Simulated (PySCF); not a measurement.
The cost of calculations on C8H8O

C8H8O (SMILES C#CC(C#C)C1CCO1) has 17 atoms, and is taken here as neutral and with spin multiplicity 1. An NMR calculation at the PBE0/pcSseg-1 level (193 basis functions) finished in 23 s in PySCF, on 1 thread of an AMD EPYC 9R14 (Zen 4). Every run below took under a minute.

Neighbour distances: C–O 1.43 Å, C–C 1.20 to 1.54 Å, C–H 1.05 to 1.10 Å. NMR calculations, run with PySCF 2.14.0 (with in-house routines). Settings: density fitting. Hardware for each run: 1 thread of an AMD EPYC 9R14 (Zen 4).

Method     Basis                     Mean C shielding (ppm)  Mean H shielding (ppm)  HOMO–LUMO gap (eV)  Wall time  Notes
BP86       pcSseg-0 (97 functions)   121.9                   29.61                   5.32                13 s       also field gradients
BHandHLYP  pcseg-1 (166 functions)   131.4                   28.63                   10.38               14 s
PBE0       pcSseg-1 (193 functions)  119.5                   28.29                   7.87                23 s       also field gradients

No ratio to BP86/pcSseg-0 is drawn for BHandHLYP/pcseg-1 or PBE0/pcSseg-1, since the runs differ in settings.

Times are wall-clock times, each measured once on a host shared with other jobs, which makes it rough. Results belong to these settings; their convergence is not shown here.
